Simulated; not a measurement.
# C2H2IInO: results and run times by method

C2H2IInO has 7 atoms, and is taken here as neutral and with spin multiplicity 1. A run at the CCSD(T)/def2-TZVPP level (221 basis functions) finished in 4.2 min, on 4 threads of an Arm Neoverse V2. Every run below took under five minutes.

Neighbour distances include: C–I 2.06 Å, In–O 2.18 Å, In–C 2.08 to 2.49 Å, C–O 1.31 Å. Single points, run with an electronic-structure code. Settings: core potential. Hardware for each run: 4 threads of an Arm Neoverse V2.

| Method | Basis | Energy (hartree) | Correlation energy (hartree) | HOMO–LUMO gap (eV) | Dipole (D) | Wall time | Notes |
| --- | --- | --- | --- | --- | --- | --- | --- |
| LDA | def2-TZVPP (221 functions) | −638.53058 | – | 1.91 | – | 1.2 s |  |
| BLYP-D4 | def2-TZVPP (221 functions) | −640.37425 | – | 1.87 | – | 2.6 s |  |
| B97M-V | def2-TZVPP (221 functions) | −640.46287 | – | 2.21 | – | 11 s |  |
| r²SCAN-D4 | def2-TZVPP (221 functions) | −640.60282 | – | 2.39 | 3.12 | 5.5 s | also forces |
| HSE06-D4 | def2-TZVPP (221 functions) | −640.32897 | – | 3.00 | – | 3.2 s |  |
| LC-ωPBE | def2-TZVPP (221 functions) | −640.44761 | – | 8.11 | – | 2.7 s |  |
| PBE0-D4 | def2-TZVPP (221 functions) | −640.33921 | – | 3.75 | – | 3.1 s |  |
| B2PLYP | def2-TZVPP (221 functions) | −639.99717 | – | – | – | 6.5 s | 11 frozen orbitals |
| MP2 | def2-QZVPP (395 functions) | −639.36825 | −1.72816 | – | – | 19 s | 11 frozen orbitals |
| RPA@PBE | def2-TZVPP (221 functions) | −639.41663 | −1.86169 | – | – | 8.5 s | 11 frozen orbitals |
| CCSD(T) | def2-TZVPP (221 functions) | −638.97739 | −1.34718 | – | – | 4.2 min | 11 frozen orbitals |

On like hardware and at like settings, B2PLYP/def2-TZVPP took about 5.2 times as long as LDA/def2-TZVPP, RPA@PBE/def2-TZVPP about 6.8 times and CCSD(T)/def2-TZVPP about 200 times. No ratio to LDA/def2-TZVPP is drawn for r²SCAN-D4/def2-TZVPP or MP2/def2-QZVPP, since the runs differ in settings.

The CCSD(T)/def2-TZVPP run was launched with `dft run in.yaml --threads 4 --pin off --events-out ev --progress --plain --max-ram 10444MiB`.

Times are wall-clock times, each measured once on a host shared with other jobs, which makes it rough. The times of the program are those of a development build of December 2026. Unless noted, its times include a search for a lower state from other starts. The results hold for the settings shown, and need not be converged.
